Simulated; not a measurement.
# What HF and r²SCAN cost for C2O2Se

C2O2Se (SMILES O=C=[Se].[C-]#[O+]) has 5 atoms, and is taken here as neutral and with spin multiplicity 1. A run at the r²SCAN-D4/def2-SVP level (88 basis functions) finished in 3.9 s, on 1 thread of an AMD EPYC (Zen 3). Every run below took under ten seconds.

Neighbour distances: C–Se 1.68 Å, C–O 1.13 to 1.15 Å. No bond of normal length joins CO and COSe, which come within 2.70 Å. Single points, computed with an electronic-structure code. Each one ran with 1 thread of an AMD EPYC (Zen 3).

| Method | Basis | Energy (hartree) | Wall time | Notes |
| --- | --- | --- | --- | --- |
| r²SCAN-D4 | def2-SVP (88 functions) | −2627.60964 | 3.9 s | no search from other starts |
| HF | STO-3G (38 functions) | −2596.00821 | 0.95 s |  |

No cost ratio is given, since the runs differ in settings.

The r²SCAN-D4/def2-SVP run was launched with `dft run input.yaml --threads 1 --pin off --max-ram 2610MiB --events-out events.jsonl --progress --plain --runs-dir runs`.

Times are wall-clock times, each measured once on a host shared with other jobs, which makes it rough. The times of the program are those of a development build of December 2026. Unless noted, its times include a search for a lower state from other starts. Results belong to these settings; their convergence is not shown here.
